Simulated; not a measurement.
# CaGa63O95: results and run times by method

The system is a supercell of composition CaGa63O95 with a charge of −1 per cell. A run at the HSE06 level (159 atoms, 1×1×1 k mesh) needed 28 s, on one NVIDIA H100 GPU and 4 threads of an AMD EPYC 7R13 (Zen 3), building on an earlier run.

Cell: 159 atoms, edges of 12.456, 12.333 and 11.754 Å, angles of 90°, 103.7° and 90°, 11.03 Å³ per atom. Single points with forces, computed with an electronic-structure code. Settings: no spin polarisation. Each one ran with one NVIDIA H100 GPU and 4 threads of an AMD EPYC 7R13 (Zen 3).

| Method | Basis | k mesh | Gap (eV) | Largest force (eV/Å) | Wall time | Notes |
| --- | --- | --- | --- | --- | --- | --- |
| PBE | PAW (an earlier set), 420 eV | 2×2×2 shifted | 2.06 | 0.247 | 30 s | started from an earlier run; also populations and analysis of states |
| r²SCAN | PAW (an earlier set), 500 eV | 1×1×1 | 2.17 | 0.335 | 4.1 s |  |
| HSE06 | PAW (an earlier set), 420 eV | 1×1×1 | 2.85 | 0.385 | 28 s | started from an earlier run; also populations and analysis of states |

No ratio to PBE is drawn for r²SCAN or HSE06, since the runs differ in settings.

Times are wall-clock times, each measured once on a shared host, where other jobs can slow it. Other jobs may have used the GPU too. The times of the program are those of a development build of December 2026. Gaps lie between the cell's highest filled and lowest empty level on the k mesh. The results hold for the settings shown, and need not be converged.
